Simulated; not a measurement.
# How long does RPA@PBE take for C2H3Cl3CuN?

C2H3Cl3CuN has 10 atoms, and is taken here with a charge of −1 and with spin multiplicity 2. A run at the RPA@PBE/def2-SVPD level (199 basis functions) took 12 s, on 4 threads of an AMD EPYC 7R43 (Zen 3), building on an earlier run. Every run below took under a minute.

Neighbour distances include: Cu–Cl 2.25 to 2.28 Å, Cu–N 2.01 Å, C–N 1.16 Å, C–C 1.45 Å. Single points, computed with an electronic-structure code. Settings: unrestricted; no search from other starts; started from an earlier run. Hardware for each run: 4 threads of an AMD EPYC 7R43 (Zen 3).

| Method | Basis | Energy (hartree) | Correlation energy (hartree) | Wall time | Notes |
| --- | --- | --- | --- | --- | --- |
| PBE-D4 | def2-SVPD (199 functions) | −3152.39728 | – | 7.5 s |  |
| r²SCAN-D4 | def2-TZVPD (324 functions) | −3154.01988 | – | 23 s |  |
| PBE0-D4 | def2-SVPD (199 functions) | −3152.51420 | – | 14 s |  |
| B2PLYP | def2-TZVPD (324 functions) | −3153.37279 | – | 56 s | 27 frozen orbitals |
| MP2 | def2-SVPD (199 functions) | −3150.01565 | −1.13862 | 14 s | 27 frozen orbitals |
| RPA@PBE | def2-SVPD (199 functions) | −3150.56414 | −1.85016 | 12 s | 27 frozen orbitals |

No ratio to PBE-D4/def2-SVPD is drawn for the higher levels, because of different settings or a start from an earlier run.

The RPA@PBE/def2-SVPD run was launched with `dft run in.yaml --threads 4 --pin off --events-out ev --progress --plain --max-ram 4787MiB`.

Each time is the wall time of a single run on a host shared with other jobs, which makes it rough. The program was a development build of December 2026, and later builds may differ in speed. Results belong to these settings; their convergence is not shown here.
